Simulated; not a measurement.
# CH7NOSi2: results and run times by method

CH7NOSi2 has 12 atoms, and is taken here as neutral and with spin multiplicity 1. A run at the CCSD(T)/def2-TZVPP level (275 basis functions) took 2.5 min, on 4 threads of an Arm Neoverse V2. Every run below took under five minutes.

Neighbour distances include: Si–O 1.65 Å, Si–N 1.74 Å, C–N 1.46 Å, Si–H 1.48 to 1.49 Å. Single points, computed with an electronic-structure code. Each run used 4 threads of an Arm Neoverse V2.

| Method | Basis | Energy (hartree) | Correlation energy (hartree) | HOMO–LUMO gap (eV) | Dipole (D) | Wall time | Notes |
| --- | --- | --- | --- | --- | --- | --- | --- |
| PBE-D4 | def2-TZVPP (275 functions) | −750.92867 | – | 3.98 | 2.86 | 2.4 s | also forces |
| r²SCAN-D4 | def2-TZVPP (275 functions) | −751.27917 | – | 4.28 | 2.99 | 4.3 s | also forces |
| B3LYP-D4 | def2-TZVPP (275 functions) | −751.49241 | – | 5.51 | 2.81 | 4.3 s | also forces |
| PBE0-D4 | def2-TZVPP (275 functions) | −750.99257 | – | 5.87 | – | 2.9 s |  |
| ωB97X-V | def2-TZVPP (275 functions) | −751.27866 | – | 10.21 | – | 7.5 s |  |
| B2PLYP | def2-TZVPP (275 functions) | −751.05718 | – | – | – | 5.5 s | 13 frozen orbitals |
| MP2 | def2-QZVPP (521 functions) | −750.22001 | −0.91992 | – | – | 21 s | 13 frozen orbitals |
| CCSD(T) | def2-TZVPP (275 functions) | −750.21363 | −0.94026 | – | – | 2.5 min | 13 frozen orbitals |

With matching settings and hardware, r²SCAN-D4/def2-TZVPP took about 1.8 times as long as PBE-D4/def2-TZVPP, and B3LYP-D4/def2-TZVPP about 1.8 times. No ratio to PBE-D4/def2-TZVPP is drawn for the other higher levels, since the runs differ in settings.

The CCSD(T)/def2-TZVPP run was launched with `dft run in.yaml --threads 4 --pin off --events-out ev --progress --plain --max-ram 10444MiB`.

Times are wall-clock times, each measured once on a shared host, where other jobs can slow it. The times of the program are those of a development build of December 2026. Unless noted, its times include a search for a lower state from other starts. The results hold for the settings shown, and need not be converged.
